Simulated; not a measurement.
EuH2: results and run times by method

The system is a crystal of composition EuH2. A run at the HSE06 level (3 atoms, 8×8×8 k mesh) finished in 3.5 min, on 2 threads of an Arm Neoverse V1, building on an earlier run. Every run below took under five minutes.

Cell: 3 atoms, space group Fm-3m, edges of 4.084 Å, angles of 120°, 120° and 90°, 16.06 Å³ per atom. Single points with forces, stress and populations, computed with an electronic-structure code. Settings: plane waves to 420 eV with PAW. Each one ran with 2 threads of an Arm Neoverse V1.

Method  k mesh    Gap (eV)  Pressure (GPa)  Net moment (μB)  Wall time  Notes
PBE+U   10×10×10  none      −9.7            –                9.6 s      U = 6 eV on Eu; no spin polarisation
HSE06   8×8×8     none      0.0             7.00             3.5 min    spin-polarised; started from an earlier run; also fields on a grid

No cost ratio is given, since the runs differ in settings.

The HSE06 run was launched with:
    dft run input.yaml --threads 2 --pin off --max-ram 2662MiB --backend cpu --events-out ev --progress --plain --runs-dir out

Times are wall-clock times, each measured once on a host shared with other jobs, which makes it rough. The program was a development build of December 2026, and later builds may differ in speed. With spin, its times can include a search for a lower state. The results hold for the settings shown, and need not be converged.
